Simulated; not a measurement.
# The cost of calculations on NbCl4

NbCl4 has 5 atoms, and is taken here with a charge of −1 and with spin multiplicity 1. A run at the PBE-QIDH/def2-TZVPD level (224 basis functions) finished in 23 s, on 4 threads of an Arm Neoverse V1, building on an earlier run.

Neighbour distances: Nb–Cl 2.29 Å. Single points, run with an electronic-structure code. Settings: def2-TZVPD (224 functions); no search from other starts; core potential. Each one ran with 4 threads of an Arm Neoverse V1.

| Method | Energy (hartree) | HOMO–LUMO gap (eV) | Wall time | Notes |
| --- | --- | --- | --- | --- |
| PBE-D4 | −1897.41135 | – | 3.3 s | started from an earlier run |
| PBE0-D4 | −1897.52261 | 1.67 | 16 s |  |
| PBE-QIDH | −1897.09832 | – | 23 s | 20 frozen orbitals; started from an earlier run |

No ratio to PBE-D4 is drawn for PBE0-D4 or PBE-QIDH, because of different settings or a start from an earlier run. The highest filled level lies above zero in at least one run, where the extra charge is then held only by the finite basis.

The PBE-QIDH run was launched with `dft run in.yaml --threads 4 --pin off --events-out ev --progress --plain --max-ram 4787MiB`.

Each time is the wall time of a single run on a shared host, where other jobs can slow it. The program was a development build of December 2026, and later builds may differ in speed. The results hold for the settings shown, and need not be converged.
